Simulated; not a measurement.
# Mo45: results and run times by method

The system is a slab of composition Mo45. A run at the r²SCAN level (45 atoms, 4×4×1 k mesh) finished in 12 s, on one NVIDIA H100 GPU and 4 threads of an AMD EPYC 7R13 (Zen 3). Every run below took under a minute.

Cell: 45 atoms, edges of 9.450, 9.450 and 22.800 Å, angles of 90°. Single points with forces, computed with an electronic-structure code. Settings: a 4×4×1 k mesh; no spin polarisation. Each one ran with one NVIDIA H100 GPU and 4 threads of an AMD EPYC 7R13 (Zen 3).

| Method | Basis | Gap (eV) | Largest force (eV/Å) | Wall time |
| --- | --- | --- | --- | --- |
| LDA | PAW, 420 eV | none | 1.851 | 6.3 s |
| PBE | PAW, 420 eV | none | 1.448 | 7.8 s |
| r²SCAN | PAW, 500 eV | none | 1.569 | 12 s |

No ratio to PBE is drawn for r²SCAN, since the runs differ in settings. The forces show that the atoms are well away from equilibrium.

Each time is the wall time of a single run on a shared host, where other jobs can slow it. Other jobs may have used the GPU too. The times of the program are those of a development build of December 2026. The results hold for the settings shown, and need not be converged.
